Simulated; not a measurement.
# How long does CCSD(T) take for TaN2H3Cl2?

TaN2H3Cl2 (SMILES [NH]=[Ta]([NH2])([Cl])[Cl]) has 8 atoms, and is taken here as neutral and with spin multiplicity 3, which need not be its ground state. A run at the CCSD(T)/def2-SVP level (111 basis functions) needed 89 s, on 2 threads of an Arm Neoverse V2. Every run below took under five minutes.

Neighbour distances: Ta–Cl 2.33 to 2.36 Å, Ta–N 1.87 to 2.00 Å, N–H 1.02 Å. Single points, run with an electronic-structure code. Settings: unrestricted; core potential. Each run used 2 threads of an Arm Neoverse V2.

| Method | Basis | Energy (hartree) | Correlation energy (hartree) | Wall time | Notes |
| --- | --- | --- | --- | --- | --- |
| MP2 | def2-TZVPP (244 functions) | −1087.39633 | −1.14471 | 31 s | 12 frozen orbitals |
| CCSD(T) | def2-SVP (111 functions) | −1086.68768 | −0.90657 | 89 s | 12 frozen orbitals |

No ratio is drawn from the two times, since the runs differ in settings.

Another geometry was used too. Neighbour distances: Ta–Cl 2.33 Å, Ta–N 1.75 to 1.95 Å, N–H 1.01 to 1.02 Å. Single point, computed with an electronic-structure code. Settings: def2-TZVPD (236 functions); unrestricted; core potential. PBE0 took 73 s on 2 threads of an Arm Neoverse V2. Result: energy −1088.42829 hartree.

The CCSD(T)/def2-SVP run was launched with `dft run input.yaml --threads 2 --pin off --max-ram 5220MiB --events-out events.jsonl --progress --plain --runs-dir runs`.

Times are wall-clock times, each measured once on a shared host, where other jobs can slow it. The program was a development build of December 2026, and later builds may differ in speed. Unless noted, its times include a search for a lower state from other starts. Results belong to these settings; their convergence is not shown here.
